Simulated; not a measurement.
# Timings for SiO2: PBE and r²SCAN

The system is a periodic cell of composition SiO2. A run at the r²SCAN level (36 atoms, 3×3×3 k mesh) finished in 3.5 min, on 1 thread of an Intel Xeon Platinum 8488C (Sapphire Rapids). Every run below took under five minutes.

Cell: 36 atoms, space group Fmm2, edges of 12.166, 8.794 and 10.650 Å, angles of 76.8°, 44.7° and 58.5°, 18.44 Å³ per atom. Single points with forces, stress, populations and field gradients, computed with an electronic-structure code. Settings: a 3×3×3 k mesh; no spin polarisation. Each one ran with 1 thread of an Intel Xeon Platinum 8488C (Sapphire Rapids).

| Method | Basis | Gap (eV) | Pressure (GPa) | Largest force (eV/Å) | Wall time | Notes |
| --- | --- | --- | --- | --- | --- | --- |
| PBE | PAW, 420 eV | 5.69 | 3.5 | 0.385 | 94 s | also fields on a grid |
| r²SCAN | PAW, 500 eV | 6.41 | 0.1 | 0.065 | 3.5 min |  |

No ratio is drawn from the two times, since the runs differ in settings.

The r²SCAN run was launched with `dft run input.yaml --threads 1 --pin off --max-ram 2560MiB --backend cpu --events-out ev --progress --plain --runs-dir out`.

Times are wall-clock times, each measured once on a shared host, where other jobs can slow it. The program was a development build of December 2026, and later builds may differ in speed. Gaps are read on the k mesh, which can miss the band edges. The results hold for the settings shown, and need not be converged.
